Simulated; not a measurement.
# How long does CCSD(T) take for CH4F2HfOSe?

CH4F2HfOSe has 10 atoms, and is taken here with a charge of +1 and with spin multiplicity 2. A run at the CCSD(T)/def2-TZVPP level (284 basis functions) took 44 s, on one NVIDIA H100 GPU and 2 threads of an AMD EPYC 7R13 (Zen 3). Every run below took under a minute.

Neighbour distances include: Hf–Se 2.57 Å, Hf–F 1.90 to 1.91 Å, Hf–O 1.90 Å, C–Se 1.97 Å. Single points, run with an electronic-structure code. Settings: unrestricted; core potential. Each run used one NVIDIA H100 GPU and 2 threads of an AMD EPYC 7R13 (Zen 3).

| Method | Basis | Energy (hartree) | Correlation energy (hartree) | Wall time | Notes |
| --- | --- | --- | --- | --- | --- |
| PBE-D4 | def2-TZVPP (284 functions) | −2764.46310 | – | 5.5 s |  |
| r²SCAN-D4 | def2-TZVPP (284 functions) | −2764.99105 | – | 6.5 s |  |
| B3LYP-D4 | def2-TZVPP (284 functions) | −2765.18114 | – | 4.3 s |  |
| PBE0-D4 | def2-TZVPP (284 functions) | −2764.50167 | – | 6.5 s |  |
| ωB97M-V | def2-TZVPP (284 functions) | −2764.80826 | – | 11 s |  |
| B2PLYP | def2-TZVPP (284 functions) | −2764.44682 | – | 5.5 s | 13 frozen orbitals |
| MP2 | def2-QZVPP (518 functions) | −2763.37941 | −1.90235 | 12 s | 13 frozen orbitals |
| CCSD(T) | def2-TZVPP (284 functions) | −2762.95573 | −1.54179 | 44 s | 13 frozen orbitals |

No ratio to PBE-D4/def2-TZVPP is drawn for the higher levels, because of different settings or searches for a lower state.

The CCSD(T)/def2-TZVPP run was launched with `dft run in.yaml --threads 2 --pin off --events-out ev --progress --plain --max-ram 22528MiB --backend cuda --devices 0, --max-vram 18GiB`.

Times are wall-clock times, each measured once on a shared host, where other jobs can slow it. Other jobs may have used the GPU too. The program was a development build of December 2026, and later builds may differ in speed. Unless noted, its times include a search for a lower state from other starts. Results belong to these settings; their convergence is not shown here.
